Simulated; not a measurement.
# Ge5S5: results and run times by method

Ge5S5 has 10 atoms, and is taken here with a charge of +1 and with spin multiplicity 2. A run at the MP2/def2-SVP level (250 basis functions) needed 40 s, on 4 threads of an AMD EPYC 7B13 (Zen 3), building on an earlier run. Every run below took under a minute.

Neighbour distances: Ge–S 2.20 to 2.54 Å. Single points, computed with an electronic-structure code. Settings: unrestricted; no search from other starts. Each one ran with 4 threads of an AMD EPYC 7B13 (Zen 3).

| Method | Basis | Energy (hartree) | Correlation energy (hartree) | Wall time | Notes |
| --- | --- | --- | --- | --- | --- |
| PBE-D4 | def2-SVP (250 functions) | −12371.77876 | – | 11 s | started from an earlier run; also forces |
| revPBE-D4 | def2-SVP (250 functions) | −12373.05608 | – | 11 s | started from an earlier run |
| r²SCAN-D4 | def2-SVP (250 functions) | −12373.98450 | – | 28 s | started from an earlier run |
| HF | 6-31G (200 functions) | −12362.55375 | – | 22 s |  |
| B3LYP-D4 | 6-31G (200 functions) | −12374.41747 | – | 19 s |  |
| PBE0-D4 | def2-SVP (250 functions) | −12372.16247 | – | 32 s | started from an earlier run |
| r²SCAN0-D4 | def2-SVP (250 functions) | −12373.84262 | – | 40 s | started from an earlier run |
| MP2 | def2-SVP (250 functions) | −12364.24672 | −1.68450 | 40 s | 70 frozen orbitals; started from an earlier run |

At the same numerical settings on the same kind of machine, B3LYP-D4/6-31G took about 0.86 times as long as HF/6-31G. A ratio under one can come from fewer iterations or a quieter host. No ratio to HF/6-31G is drawn for PBE0-D4/def2-SVP, r²SCAN0-D4/def2-SVP or MP2/def2-SVP, since the runs differ in settings.

The MP2/def2-SVP run was launched with `dft run in.yaml --threads 4 --pin off --events-out ev --progress --plain --max-ram 6963MiB`.

Each time is the wall time of a single run on a shared host, where other jobs can slow it. The program was a development build of December 2026, and later builds may differ in speed. The results hold for the settings shown, and need not be converged.
